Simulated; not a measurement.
# What HF and r²SCAN cost for C2H11NSSi2

C2H11NSSi2 (SMILES CS[SiH2]NC[SiH3]) has 17 atoms, and is taken here as neutral and with spin multiplicity 1. A run at the r²SCAN-D4/def2-SVP level (151 basis functions) needed 2.2 s, on 4 threads of an Arm Neoverse V1.

Neighbour distances include: Si–S 2.15 Å, C–S 1.82 Å, Si–N 1.71 Å, Si–C 1.91 Å. Single points, run with an electronic-structure code. Each run used 4 threads of an Arm Neoverse V1.

| Method | Basis | Energy (hartree) | Wall time | Notes |
| --- | --- | --- | --- | --- |
| r²SCAN-D4 | def2-SVP (151 functions) | −1114.21362 | 2.2 s | no search from other starts |
| HF | STO-3G (53 functions) | −1099.38273 | 0.22 s |  |

No cost ratio is given, since the runs differ in settings.

The r²SCAN-D4/def2-SVP run was launched with `dft run input.yaml --threads 4 --pin off --max-ram 7830MiB --events-out events.jsonl --progress --plain --runs-dir runs`.

Each time is the wall time of a single run on a shared host, where other jobs can slow it. The program was a development build of December 2026, and later builds may differ in speed. Unless noted, its times include a search for a lower state from other starts. Results belong to these settings; their convergence is not shown here.
